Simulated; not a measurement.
# The cost of calculations on BaH2

The system is a crystal of composition BaH2. A relaxation of cell and atoms at the r²SCAN+rVV10 level (6 atoms, 6×6×4 k mesh) needed 20 s, on 2 threads of an AMD EPYC 9R45 (Zen 5). Every run below took under five minutes.

Starting cell: 6 atoms, space group Fm-3m, edges of 4.414, 4.414 and 6.242 Å, angles of 90°, 20.27 Å³ per atom. Relaxation of cell and atoms, run with an electronic-structure code. Further output: fields on a grid. Settings: plane waves to 500 eV with PAW; a 6×6×4 k mesh; no spin polarisation. r²SCAN+rVV10 took 20 s on 2 threads of an AMD EPYC 9R45 (Zen 5). Result: relaxed volume 20.89 Å³/atom, gap 1.55 eV.

Starting cell: 6 atoms, space group Pnnm, edges of 4.877, 5.953 and 3.716 Å, angles of 90°, 17.98 Å³ per atom. Relaxation of cell and atoms, computed with an electronic-structure code. Settings: plane waves to 420 eV with PAW; a 4×4×6 k mesh; no spin polarisation. PBE took 75 s on 1 thread of an Arm Neoverse V1. Result: relaxed volume 21.09 Å³/atom, gap 1.38 eV.

The r²SCAN+rVV10 run was launched with `dft run input.yaml --threads 2 --pin off --max-ram 2211MiB --backend cpu --events-out ev --progress --plain --runs-dir out`.

Each time is the wall time of a single run on a host shared with other jobs, which makes it rough. The times of the program are those of a development build of December 2026. Gaps are read on the k mesh, which can miss the band edges. The results hold for the settings shown, and need not be converged.
